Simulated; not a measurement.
# How long does BHLYP take for AlGeH6OF?

AlGeH6OF has 10 atoms, and is taken here as neutral and with spin multiplicity 1. A geometry optimisation at the BHLYP-D4/def2-SVP level (108 basis functions) needed 60 s, on 2 threads of an Arm Neoverse V2. Every run below took under five minutes.

Neighbour distances at the start include: Ge–F 1.71 Å, Al–O 1.71 Å, Ge–H 1.52 to 1.53 Å, Al–H 1.57 to 1.58 Å. No bond of normal length joins GeH3F and AlH3O, which come within 2.12 Å. Geometry optimisation, computed with an electronic-structure code. Settings: def2-SVP (108 functions). BHLYP-D4 took 60 s on 2 threads of an Arm Neoverse V2. Result: energy −2497.59935 hartree, dipole 1.28 D.

Neighbour distances at the start include: Ge–F 1.73 Å, Al–O 1.73 Å, Ge–H 1.54 to 1.56 Å, Al–H 1.59 to 1.60 Å. No bond of normal length joins GeH3F and AlH3O, which come within 2.12 Å. Geometry optimisation, run with an electronic-structure code. Settings: def2-SVP (108 functions). PBE-D4 took 44 s on 4 threads of an Arm Neoverse V1. Result: energy −2497.04425 hartree, dipole 1.51 D.

The BHLYP-D4 run was launched with `dft run input.yaml --threads 2 --pin off --max-ram 3072MiB --backend cpu --events-out ev --progress --plain --runs-dir out`.

Times are wall-clock times, each measured once on a shared host, where other jobs can slow it. The times of the program are those of a development build of December 2026. Unless noted, its times include a search for a lower state from other starts. The results hold for the settings shown, and need not be converged.
